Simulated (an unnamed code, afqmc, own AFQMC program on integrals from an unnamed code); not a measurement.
# How long does CCSD(T) take for Al2H2?

Al2H2 has 4 atoms, and is taken here with a charge of +1 and with spin multiplicity 2. A run at the CCSD(T)/def2-QZVPP level (200 basis functions) finished in 17 s in the unnamed code, on 4 threads of an Arm Neoverse V2.

Neighbour distances: Al–Al 2.30 Å, Al–H 1.57 Å. Single points, computed with the unnamed code.

| Method | Basis | Energy (hartree) | Correlation energy (hartree) | Wall time | Hardware | Notes |
| --- | --- | --- | --- | --- | --- | --- |
| BLYP | cc-pVDZ (46 functions) | −485.70907 | – | 1.5 s | 1 thread, Arm Neoverse V1 | unrestricted |
| PBE | cc-pVDZ (46 functions) | −485.42628 | – | 1.5 s | 1 thread, Arm Neoverse V1 | unrestricted |
| r²SCAN | cc-pVDZ (46 functions) | −485.64616 | – | 2.3 s | 1 thread, AMD EPYC 7R13 (Zen 3) | unrestricted |
| HF | cc-pVDZ (46 functions) | −484.68967 | – | 0.39 s | 1 thread, Arm Neoverse V1 | unrestricted |
| B3LYP | cc-pVDZ (46 functions) | −485.74875 | – | 2.2 s | 1 thread, Arm Neoverse V1 | unrestricted |
| PBE0 | cc-pVDZ (46 functions) | −485.47659 | – | 1.1 s | 1 thread, AMD EPYC 7R13 (Zen 3) | unrestricted |
| r²SCANh | cc-pVDZ (46 functions) | −485.64337 | – | 4.1 s | 1 thread, Arm Neoverse V1 | unrestricted |
| B2PLYP | cc-pVDZ (46 functions) | −485.46413 | – | 1.6 s | 1 thread, Arm Neoverse V1 | 10 frozen orbitals; unrestricted |
| RPA@PBE | cc-pVDZ (46 functions) | −484.89108 | −0.21776 | 1.9 s | 1 thread, Arm Neoverse V1 | 10 frozen orbitals; unrestricted |
| CCSD(T) | cc-pVDZ (46 functions) | −484.80874 | −0.11907 | 2.3 s | 1 thread, Arm Neoverse V1 | 10 frozen orbitals; unrestricted; also forces |
| CCSD(T) | def2-QZVPP (200 functions) | −484.86009 | −0.14590 | 17 s | 4 threads, Arm Neoverse V2 | 10 frozen orbitals; unrestricted |
| CCSDT(Q) | cc-pVDZ (46 functions) | −484.80983 | −0.12017 | 8.5 s | 1 thread, Arm Neoverse V1 | 10 frozen orbitals; unrestricted |
| CCSDTQ | cc-pVDZ (46 functions) | −484.80986 | −0.12019 | 18 s | 1 × NVIDIA H100 + 1 thread, AMD EPYC 7R13 (Zen 3) | 10 frozen orbitals; unrestricted |
| full CI | cc-pVDZ (46 functions) | −484.80986 | – | 48 s | 1 × NVIDIA H100 + 1 thread, AMD EPYC 7R13 (Zen 3) | 10 frozen orbitals; restricted open-shell |

No ratio to PBE/cc-pVDZ is drawn for the higher levels, because of different hardware or settings or searches for a lower state. CCSDTQ/cc-pVDZ lies 1.12 millihartree below CCSD(T)/cc-pVDZ.

The geometry is the same as above. Single point, computed with afqmc (an in-house AFQMC program). Settings: cc-pVDZ (46 functions); unrestricted; 7 correlated electrons; integrals made beforehand. AFQMC/CISD (phaseless, with the CISD trial state; statistical error 0.06 millihartree) result: energy −484.80952 hartree.

The CCSD(T)/def2-QZVPP run was launched with `dft run in.yaml --threads 4 --pin off --events-out ev --progress --plain --max-ram 9574MiB`.

Times are wall-clock times, each measured once on a shared host, where other jobs can slow it. Other jobs may have used the GPU too. The unnamed code was a development build of December 2026, and later builds may differ in speed. Unless noted, its times include a search for a lower state from other starts. Results belong to these settings; their convergence is not shown here.
